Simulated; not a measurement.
VOBr2: results and run times by method

The system is a periodic cell of composition VOBr2. A run at the r²SCAN+U level (4 atoms, 6×5×3 k mesh) took 19 s, on 4 threads of an Arm Neoverse V1. Every run below took under a minute.

Cell: 4 atoms, edges of 3.604, 3.667 and 7.033 Å, angles of 75.1°, 75.7° and 90°, 21.71 Å³ per atom. Single points with forces, stress and populations, computed with an electronic-structure code. Settings: spin-polarised. Each run used 4 threads of an Arm Neoverse V1.

Method    Basis        k mesh   Gap (eV)  Pressure (GPa)  Largest force (eV/Å)  Net moment (μB)  Wall time  Notes
PBE+U     PAW, 420 eV  4×4×2    0.36      2.5             0.249                 1.00             3.6 s      U = 3.25 eV on V
PBEsol    PAW, 420 eV  10×10×6  none      −2.1            0.231                 1.00             29 s
r²SCAN+U  PAW, 500 eV  6×5×3    0.52      0.6             0.153                 1.00             19 s       U = 2.5 eV on V

No ratio to PBE+U is drawn for r²SCAN+U, since the runs differ in settings.

The r²SCAN+U run was launched with:
    dft run input.yaml --threads 4 --pin off --max-ram 6144MiB --backend cpu --events-out ev --progress --plain --runs-dir out

Each time is the wall time of a single run on a host shared with other jobs, which makes it rough. The program was a development build of December 2026, and later builds may differ in speed. With spin, its times can include a search for a lower state. Gaps are read on the k mesh, which can miss the band edges. The results hold for the settings shown, and need not be converged.
